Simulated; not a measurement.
# How long does CCSDT(Q) take for InS2?

InS2 has 3 atoms, and is taken here with a charge of +1 and with spin multiplicity 1. A run at the CCSDT(Q)/def2-SVP level (62 basis functions) took 4.1 min, on 1 thread of an AMD EPYC 7B13 (Zen 3). Every run below took under five minutes.

Neighbour distances: In–S 2.24 Å. Single points, computed with an electronic-structure code. Settings: def2-SVP (62 functions); unrestricted; core potential. Each one ran with 1 thread of an AMD EPYC 7B13 (Zen 3).

| Method | Energy (hartree) | Correlation energy (hartree) | Wall time | Notes |
| --- | --- | --- | --- | --- |
| PBE | −985.60854 | – | 24 s |  |
| r²SCAN | −985.96190 | – | 50 s | also forces |
| HF | −983.76344 | – | 6.5 s |  |
| B3LYP | −986.04116 | – | 20 s |  |
| HSE06 | −985.65144 | – | 23 s |  |
| r²SCANh | −985.94440 | – | 42 s |  |
| B2PLYP | −985.38444 | – | 14 s | 19 frozen orbitals |
| MP2 | −984.01415 | −0.38529 | 0.78 s | 14 frozen orbitals; no search from other starts |
| RPA@PBE | −984.16340 | −0.51062 | 33 s | 19 frozen orbitals |
| BCCD | −984.03233 | −0.26889 | 30 s | 19 frozen orbitals |
| CCSD(T) | −984.04155 | −0.27811 | 41 s | 19 frozen orbitals; also forces |
| CCSDT(Q) | −984.04570 | −0.28225 | 4.1 min | 19 frozen orbitals |

No ratio to PBE is drawn for the higher levels, because of different settings or searches for a lower state. ⟨S²⟩ of the unrestricted determinant reaches 1.02, against 0.00 for a pure spin state. CCSDT(Q) lies 4.15 millihartree below CCSD(T).

The CCSDT(Q) run was launched with `dft run in.yaml --threads 1 --pin off --events-out ev --progress --plain --max-ram 2393MiB`.

Times are wall-clock times, each measured once on a host shared with other jobs, which makes it rough. The program was a development build of December 2026, and later builds may differ in speed. Unless noted, its times include a search for a lower state from other starts. The results hold for the settings shown, and need not be converged.
